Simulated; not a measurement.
Si3H6O9 at 3 levels of theory: results, times and hardware

Si3H6O9 has 18 atoms, and is taken here with a charge of +1 and with spin multiplicity 2. A run at the PBE0-D4/def2-TZVP level (426 basis functions) finished in 95 s, on 4 threads of an Arm Neoverse V1.

Neighbour distances: Si–O 1.62 to 1.72 Å, O–O 1.48 to 1.60 Å, Si–H 1.48 Å, O–H 0.97 to 0.99 Å. Single points, run with an electronic-structure code. Settings: def2-TZVP (426 functions); unrestricted; no search from other starts. Each run used 4 threads of an Arm Neoverse V1.

Method      Energy (hartree)  Wall time  Notes
PBE-D4      −1548.23895       25 s       started from an earlier run
PBE0-D4     −1548.24731       95 s
r²SCAN0-D4  −1548.79379       1.9 min    started from an earlier run

No ratio to PBE-D4 is drawn for PBE0-D4 or r²SCAN0-D4, because of different settings or a start from an earlier run.

The PBE0-D4 run was launched with:
    dft run in.yaml --threads 4 --pin off --events-out ev --progress --plain --max-ram 6963MiB

Times are wall-clock times, each measured once on a host shared with other jobs, which makes it rough. The times of the program are those of a development build of December 2026. The results hold for the settings shown, and need not be converged.
